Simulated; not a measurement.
# How long does CCSD(T) take for C2H6N2O?

C2H6N2O (SMILES COC(=N)N) has 11 atoms, and is taken here as neutral and with spin multiplicity 1. A run at the CCSD(T)/def2-TZVPP level (239 basis functions) needed 2.2 min, on 4 threads of an AMD EPYC 7B13 (Zen 3).

Neighbour distances: C–O 1.36 to 1.41 Å, C–N 1.27 to 1.37 Å, N–H 1.00 to 1.01 Å, C–H 1.09 Å. Single points, run with an electronic-structure code. Each one ran with 4 threads of an AMD EPYC 7B13 (Zen 3).

| Method | Basis | Energy (hartree) | Correlation energy (hartree) | HOMO–LUMO gap (eV) | Dipole (D) | Wall time | Notes |
| --- | --- | --- | --- | --- | --- | --- | --- |
| LDA | def2-TZVPP (239 functions) | −262.49960 | – | 5.98 | – | 1.3 s |  |
| BLYP-D4 | def2-TZVPP (239 functions) | −264.59006 | – | 5.78 | – | 1.8 s |  |
| B97M-V | def2-TZVPP (239 functions) | −264.61551 | – | 6.47 | – | 5.0 s |  |
| r²SCAN-D4 | def2-TZVPP (239 functions) | −264.51403 | – | 6.75 | 2.28 | 3.3 s | also forces |
| CAM-B3LYP-D4 | def2-TZVPP (239 functions) | −264.54861 | – | 10.28 | – | 2.5 s |  |
| HSE06-D4 | def2-TZVPP (239 functions) | −264.34724 | – | 7.35 | – | 2.4 s |  |
| PBE0-D4 | def2-TZVPP (239 functions) | −264.36115 | – | 8.12 | – | 2.1 s |  |
| B2PLYP | def2-TZVPP (239 functions) | −264.45042 | – | – | – | 4.4 s | 5 frozen orbitals |
| MP2 | def2-QZVPP (465 functions) | −264.15797 | −1.05028 | – | – | 23 s | 5 frozen orbitals |
| RPA@PBE | def2-TZVPP (239 functions) | −264.58830 | −1.54949 | – | – | 4.9 s | 5 frozen orbitals |
| CCSD(T) | def2-TZVPP (239 functions) | −264.14321 | −1.04797 | – | – | 2.2 min | 5 frozen orbitals |

On like hardware and at like settings, B2PLYP/def2-TZVPP took about 3.4 times as long as LDA/def2-TZVPP, RPA@PBE/def2-TZVPP about 3.8 times and CCSD(T)/def2-TZVPP about 100 times. No ratio to LDA/def2-TZVPP is drawn for r²SCAN-D4/def2-TZVPP or MP2/def2-QZVPP, since the runs differ in settings.

The CCSD(T)/def2-TZVPP run was launched with `dft run in.yaml --threads 4 --pin off --events-out ev --progress --plain --max-ram 10444MiB`.

Each time is the wall time of a single run on a host shared with other jobs, which makes it rough. The times of the program are those of a development build of December 2026. Unless noted, its times include a search for a lower state from other starts. Results belong to these settings; their convergence is not shown here.
